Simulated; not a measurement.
C4H2F2Zr: results and run times by method

C4H2F2Zr has 9 atoms, and is taken here as neutral and with spin multiplicity 3, which need not be its ground state. A run at the CCSD(T)/def2-SVP level (125 basis functions) needed 2.4 min, on 2 threads of an Intel Xeon Platinum 8488C (Sapphire Rapids). Every run below took under five minutes.

Neighbour distances: Zr–F 1.91 Å, Zr–C 2.20 Å, C–C 1.26 to 1.67 Å, C–H 1.08 Å. Single points, run with an electronic-structure code. Settings: unrestricted; core potential. Hardware for each run: 2 threads of an Intel Xeon Platinum 8488C (Sapphire Rapids).

Method   Basis                       Energy (hartree)  Correlation energy (hartree)  Wall time  Notes
MP2      def2-TZVPP (270 functions)  −399.56272        −1.40151                      36 s       6 frozen orbitals
CCSD(T)  def2-SVP (125 functions)    −398.88428        −1.16199                      2.4 min    6 frozen orbitals

No ratio is drawn from the two times, since the runs differ in settings. ⟨S²⟩ of the unrestricted determinant reaches 2.36, against 2.00 for a pure spin state.

The CCSD(T)/def2-SVP run was launched with:
    dft run input.yaml --threads 2 --pin off --max-ram 5220MiB --events-out events.jsonl --progress --plain --runs-dir runs

Each time is the wall time of a single run on a shared host, where other jobs can slow it. The times of the program are those of a development build of December 2026. Unless noted, its times include a search for a lower state from other starts. The results hold for the settings shown, and need not be converged.
